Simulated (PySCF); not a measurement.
What M06-L and ωB97X cost for C2H6EuO2

C2H6EuO2 has 11 atoms, and is taken here as neutral and with spin multiplicity 1. A run at the ωB97X level (117 basis functions) needed 7.7 s in PySCF, on 2 threads of an Arm Neoverse V2, building on an earlier run.

Neighbour distances: Eu–O 2.21 Å, C–O 1.37 Å, C–H 1.11 Å. Single points with forces, computed with PySCF 2.14.0. Settings: Eu lcecp-0-SVP with ECP53, O def2-SVP, C def2-SVP, H def2-SVP (117 functions); density fitting; 7 f electrons in the core, outside the multiplicity; started from an earlier run. Each one ran with 2 threads of an Arm Neoverse V2.

Method  Energy (hartree)  HOMO–LUMO gap (eV)  Wall time
M06-L   −259.51127        3.56                9.7 s
TPSS    −259.57722        2.74                9.5 s
HF      −257.83519        9.95                2.7 s
ωB97X   −259.48123        8.51                7.7 s

No ratio to M06-L is drawn for ωB97X, because of a start from an earlier run.

The ωB97X run was launched with:
    OMP_NUM_THREADS=2 python run.py

Times are wall-clock times, each measured once on a host shared with other jobs, which makes it rough. The results hold for the settings shown, and need not be converged.
